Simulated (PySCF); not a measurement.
C7H15P: results and run times by method

C7H15P (SMILES CCC=PCCCC) has 23 atoms, and is taken here as neutral and with spin multiplicity 1. An NMR calculation at the PBE0/pcSseg-1 level (218 basis functions) needed 38 s in PySCF, on 1 thread of an Arm Neoverse V2. Every run below took under a minute.

Neighbour distances: C–P 1.67 to 1.86 Å, C–C 1.50 to 1.53 Å, C–H 1.10 to 1.11 Å. NMR calculations, run with PySCF 2.14.0 (with in-house routines). Settings: pcSseg-1 (218 functions); density fitting. Hardware for each run: 1 thread of an Arm Neoverse V2.

Method  Mean C shielding (ppm)  Mean H shielding (ppm)  HOMO–LUMO gap (eV)  Wall time  Notes
PBE     124.4                   29.26                   3.85                49 s
PBE0    129.3                   29.29                   5.70                38 s       continuum solvent, acetonitrile

No ratio is drawn from the two times, since the runs differ in settings.

Each time is the wall time of a single run on a host shared with other jobs, which makes it rough. Results belong to these settings; their convergence is not shown here.
